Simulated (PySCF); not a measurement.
# C2H9GeNO: results and run times by method

C2H9GeNO (SMILES C[O][GeH]([CH3])[NH2]) has 14 atoms, and is taken here as neutral and with spin multiplicity 1. An NMR calculation at the B3LYP/pcSseg-1 level (154 basis functions) took 12 s in PySCF, on 1 thread of an Arm Neoverse V2. Every run below took under a minute.

Neighbour distances include: Ge–O 1.79 Å, Ge–N 1.82 Å, Ge–C 1.94 Å, C–O 1.39 Å. NMR calculations, computed with PySCF 2.14.0 (with in-house routines). Settings: pcSseg-1 (154 functions); density fitting. Each one ran with 1 thread of an Arm Neoverse V2.

| Method | Mean C shielding (ppm) | Mean H shielding (ppm) | HOMO–LUMO gap (eV) | Wall time |
| --- | --- | --- | --- | --- |
| OPBE | 160.1 | 29.27 | 6.29 | 18 s |
| PBE | 154.3 | 29.17 | 6.08 | 19 s |
| B3LYP | 154.0 | 29.43 | 7.95 | 12 s |
| CAM-B3LYP | 157.9 | 29.40 | 10.85 | 19 s |
| PBE0 | 159.9 | 29.34 | 8.57 | 14 s |

On like hardware and at like settings, B3LYP took about 0.67 times as long as PBE. A ratio under one can come from fewer iterations or a quieter host. No ratio to PBE is drawn for CAM-B3LYP or PBE0, because of possibly different loads on the hosts.

Each time is the wall time of a single run on a host shared with other jobs, which makes it rough. The results hold for the settings shown, and need not be converged.
